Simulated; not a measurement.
# The cost of calculations on GaSi10N16

The system is a supercell of composition GaSi10N16 with a charge of −4 per cell. A run at the HSE06 level (27 atoms, 1×1×1 shifted k mesh) finished in 12 s, on 8 threads of an Intel Xeon 6975P-C (Granite Rapids). Every run below took under a minute.

Cell: 27 atoms, edges of 7.663, 7.663 and 5.852 Å, angles of 90°, 90° and 120°, 11.02 Å³ per atom. Single points with forces, computed with an electronic-structure code. Settings: a 1×1×1 shifted k mesh; spin-polarised; total moment held. Hardware for each run: 8 threads of an Intel Xeon 6975P-C (Granite Rapids).

| Method | Basis | Gap (eV) | Largest force (eV/Å) | Net moment (μB) | Wall time |
| --- | --- | --- | --- | --- | --- |
| LDA | PAW (an earlier set), 420 eV | 0.71 | 0.502 | 1.00 | 1.6 s |
| PBEsol | PAW (an earlier set), 420 eV | 0.84 | 0.149 | 1.00 | 1.6 s |
| r²SCAN | PAW (an earlier set), 500 eV | 1.46 | 0.428 | 1.00 | 3.4 s |
| HSE06 | PAW (an earlier set), 420 eV | 2.53 | 0.480 | 1.00 | 12 s |

No ratio to LDA is drawn for r²SCAN or HSE06, because of different settings or searches for a lower state. The gap is 1.82 eV wider with HSE06 than with LDA.

The HSE06 run was launched with `dft run input.yaml --threads 8 --pin off --max-ram 19783MiB --backend cpu --events-out ev --progress --plain --runs-dir out`.

Times are wall-clock times, each measured once on a shared host, where other jobs can slow it. The program was a development build of December 2026, and later builds may differ in speed. With spin, its times can include a search for a lower state. Gaps lie between the cell's highest filled and lowest empty level on the k mesh. The 1×1×1 mesh is coarse, and a denser one would cost more. The results hold for the settings shown, and need not be converged.
